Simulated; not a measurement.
# The cost of calculations on C2H6FIn

C2H6FIn has 10 atoms, and is taken here with a charge of +1 and with spin multiplicity 2. A run at the RPA@PBE0/def2-mTZVPP level (128 basis functions) finished in 6.0 s, on 4 threads of an Arm Neoverse V2. Every run below took under ten seconds.

Neighbour distances: In–F 1.99 Å, In–C 2.17 Å, C–H 1.10 Å. Single points, computed with an electronic-structure code. Settings: def2-TZVP (179 functions); unrestricted; no search from other starts; core potential; started from an earlier run. Hardware for each run: 4 threads of an Intel Xeon at 2.5 GHz.
- PBE-D4: 3.7 s; energy −369.35775 hartree
- r²SCAN-D4: 6.0 s; energy −369.53900 hartree
- PBE0-D4: 5.5 s; energy −369.35781 hartree

No ratio to PBE-D4 is drawn for r²SCAN-D4 or PBE0-D4, because of a start from an earlier run.

Another geometry was used too. Neighbour distances: In–F 1.98 Å, In–C 2.13 Å, C–H 1.09 Å. Single point, computed with an electronic-structure code. Settings: def2-mTZVPP (128 functions); unrestricted; core potential. RPA@PBE0 (7 frozen orbitals) took 6.0 s on 4 threads of an Arm Neoverse V2. Result: energy −368.53768 hartree, correlation energy −0.94451 hartree.

The RPA@PBE0/def2-mTZVPP run was launched with `dft run in.yaml --threads 4 --pin off --events-out ev --progress --plain --max-ram 10444MiB`.

Each time is the wall time of a single run on a host shared with other jobs, which makes it rough. The program was a development build of December 2026, and later builds may differ in speed. Unless noted, its times include a search for a lower state from other starts. The results hold for the settings shown, and need not be converged.
